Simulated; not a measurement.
# What r²SCAN and CCSD(T) cost for C5H8O3

C5H8O3 (SMILES CCOC1OC=C1O) has 16 atoms, and is taken here as neutral and with spin multiplicity 1. A run at the CCSD(T)/def2-SVP level (152 basis functions) finished in 2.1 min, on 2 threads of an Arm Neoverse V1.

Neighbour distances: C–O 1.35 to 1.48 Å, C–C 1.35 to 1.51 Å, O–H 0.97 Å, C–H 1.09 to 1.11 Å. Single points, run with an electronic-structure code. Each one ran with 2 threads of an Arm Neoverse V1.
- MP2 (def2-TZVPP, 360 functions; 8 frozen orbitals): 26 s; energy −420.18678 hartree, correlation energy −1.52798 hartree
- CCSD(T) (def2-SVP, 152 functions; 8 frozen orbitals): 2.1 min; energy −419.49107 hartree, correlation energy −1.32434 hartree

No cost ratio is given, since the runs differ in settings.

Another geometry was used too. Neighbour distances: C–O 1.35 to 1.46 Å, C–C 1.33 to 1.52 Å, O–H 0.96 Å, C–H 1.07 to 1.10 Å. Single point, computed with an electronic-structure code. Settings: def2-SVP (152 functions); no search from other starts. r²SCAN-D4 took 4.5 s on 2 threads of an Arm Neoverse V1. Result: energy −420.38344 hartree, HOMO–LUMO gap 4.73 eV.

The CCSD(T)/def2-SVP run was launched with `dft run input.yaml --threads 2 --pin off --max-ram 5220MiB --events-out events.jsonl --progress --plain --runs-dir runs`.

Each time is the wall time of a single run on a host shared with other jobs, which makes it rough. The program was a development build of December 2026, and later builds may differ in speed. Unless noted, its times include a search for a lower state from other starts. The results hold for the settings shown, and need not be converged.
